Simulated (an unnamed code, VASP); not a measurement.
# TaSi4O12: PBEsol and r²SCAN

The system is a supercell of composition TaSi4O12. A run at the r²SCAN level (17 atoms, 2×2×2 shifted k mesh) finished in 25 min in VASP, with 1 MPI rank on an AMD EPYC 9R14 (Zen 4).

Cell: 17 atoms, edges of 9.902, 4.951 and 5.443 Å, angles of 90°, 90° and 120°, 13.59 Å³ per atom. Single point with forces, stress, populations and fields on a grid, run with the unnamed code. Settings: plane waves to 420 eV with PAW; a 2×2×2 shifted k mesh; spin-polarised; PBEsol. Result: gap 0.04 eV, largest force 20.912 eV/Å, net moment 3.00 μB.

The forces show that the atoms are well away from equilibrium.

The cell is the same as above. Single point with forces, stress, populations and fields on a grid, computed with VASP 6.6.1. Settings: plane waves to 580 eV with PAW (O, Si, Ta_pv); a 2×2×2 shifted k mesh; spin-polarised. r²SCAN took 25 min with 1 MPI rank on an AMD EPYC 9R14 (Zen 4). Result: gap 1.11 eV, pressure 24.7 GPa, largest force 22.717 eV/Å, net moment 1.00 μB.

The forces show that the atoms are well away from equilibrium. The time of r²SCAN includes a first step with PBE, which took 14 min.

Each step of the r²SCAN run was launched with `mpirun -np 1 vasp_std > vasp.out`.

Times are wall-clock times, each measured once on a shared host, where other jobs can slow it. The unnamed code was a development build of December 2026. Gaps lie between the cell's highest filled and lowest empty level on the k mesh. The 2×2×2 mesh is coarse, and a denser one would cost more. Results belong to these settings; their convergence is not shown here.
